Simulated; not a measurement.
How long does PBE0 take for Sn2NH7?

Sn2NH7 has 10 atoms, and is taken here with a charge of +1 and with spin multiplicity 2. A run at the PBE0-D4/def2-TZVP level (173 basis functions) took 11 s, on 4 threads of an Intel Xeon at 2.5 GHz, building on an earlier run.

Neighbour distances: Sn–N 2.05 Å, Sn–H 1.71 to 1.72 Å, N–H 1.02 Å. Single points, run with an electronic-structure code. Settings: def2-TZVP (173 functions); unrestricted; no search from other starts; core potential; started from an earlier run. Each one ran with 4 threads of an Intel Xeon at 2.5 GHz.

Method     Energy (hartree)  Wall time
PBE-D4     −487.14372        6.0 s
r²SCAN-D4  −487.35515        11 s
PBE0-D4    −487.16902        11 s

No ratio to PBE-D4 is drawn for r²SCAN-D4 or PBE0-D4, because of a start from an earlier run.

The PBE0-D4 run was launched with:
    dft run in.yaml --threads 4 --pin off --events-out ev --progress --plain --max-ram 3916MiB

Each time is the wall time of a single run on a shared host, where other jobs can slow it. The program was a development build of December 2026, and later builds may differ in speed. The results hold for the settings shown, and need not be converged.
